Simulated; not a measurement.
The cost of calculations on C2H7InS

C2H7InS (SMILES C[CH2][InH][SH]) has 11 atoms, and is taken here as neutral and with spin multiplicity 1. A run at the CCSD(T)/def2-TZVPP level (252 basis functions) finished in 2.3 min, on 4 threads of an AMD EPYC 7B13 (Zen 3). Every run below took under five minutes.

Neighbour distances include: In–S 2.40 Å, In–C 2.16 Å, C–C 1.52 Å, In–H 1.72 Å. Single points, computed with an electronic-structure code. Settings: core potential. Each one ran with 4 threads of an AMD EPYC 7B13 (Zen 3).

Method     Basis                       Energy (hartree)  Correlation energy (hartree)  HOMO–LUMO gap (eV)  Dipole (D)  Wall time  Notes
LDA        def2-TZVPP (252 functions)  −666.34556        –                             3.92                –           1.4 s
revPBE-D4  def2-TZVPP (252 functions)  −668.78848        –                             4.08                –           2.3 s
B97M-V     def2-TZVPP (252 functions)  −668.71812        –                             4.36                –           8.0 s
r²SCAN-D4  def2-TZVPP (252 functions)  −668.80730        –                             4.53                2.64        4.5 s      also forces
HSE06-D4   def2-TZVPP (252 functions)  −668.56542        –                             5.12                –           3.8 s
PBE0-D4    def2-TZVPP (252 functions)  −668.58000        –                             5.88                –           3.5 s
ωB97X-V    def2-TZVPP (252 functions)  −668.70988        –                             9.94                –           7.5 s
PBE-QIDH   def2-TZVPP (252 functions)  −668.27328        –                             –                   –           6.5 s      11 frozen orbitals
MP2        def2-QZVPP (476 functions)  −667.68427        −1.05624                      –                   –           22 s       11 frozen orbitals
RPA@PBE    def2-TZVPP (252 functions)  −667.89875        −1.34216                      –                   –           6.0 s      11 frozen orbitals
CCSD(T)    def2-TZVPP (252 functions)  −667.51526        −0.90367                      –                   –           2.3 min    11 frozen orbitals

On like hardware and at like settings, PBE-QIDH/def2-TZVPP took about 4.7 times as long as LDA/def2-TZVPP, RPA@PBE/def2-TZVPP about 4.3 times and CCSD(T)/def2-TZVPP about 99 times. No ratio to LDA/def2-TZVPP is drawn for r²SCAN-D4/def2-TZVPP or MP2/def2-QZVPP, since the runs differ in settings.

The CCSD(T)/def2-TZVPP run was launched with:
    dft run in.yaml --threads 4 --pin off --events-out ev --progress --plain --max-ram 10444MiB

Times are wall-clock times, each measured once on a host shared with other jobs, which makes it rough. The times of the program are those of a development build of December 2026. Unless noted, its times include a search for a lower state from other starts. Results belong to these settings; their convergence is not shown here.
